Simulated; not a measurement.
CH4BN: results and run times by method

CH4BN has 7 atoms, and is taken here as neutral and with spin multiplicity 1. A run at the r²SCAN-D4/def2-SVP level (62 basis functions) needed 2.0 s, on 2 threads of an Intel Xeon at 2.5 GHz (Skylake/Cascade Lake). Every run below took under ten seconds.

Neighbour distances: C–N 1.35 Å, B–C 1.33 Å, N–H 1.01 Å. No bond of normal length joins CH2BN, H and H, which come within 0.78 Å. Single points, run with an electronic-structure code. Hardware for each run: 2 threads of an Intel Xeon at 2.5 GHz (Skylake/Cascade Lake).

Method     Basis                    Energy (hartree)  Wall time  Notes
r²SCAN-D4  def2-SVP (62 functions)  −119.68628        2.0 s      no search from other starts
HF         STO-3G (19 functions)    −117.48290        0.31 s

No ratio is drawn from the two times, since the runs differ in settings.

The r²SCAN-D4/def2-SVP run was launched with:
    dft run input.yaml --threads 2 --pin off --max-ram 4350MiB --events-out events.jsonl --progress --plain --runs-dir runs

Each time is the wall time of a single run on a host shared with other jobs, which makes it rough. The times of the program are those of a development build of December 2026. Unless noted, its times include a search for a lower state from other starts. The results hold for the settings shown, and need not be converged.
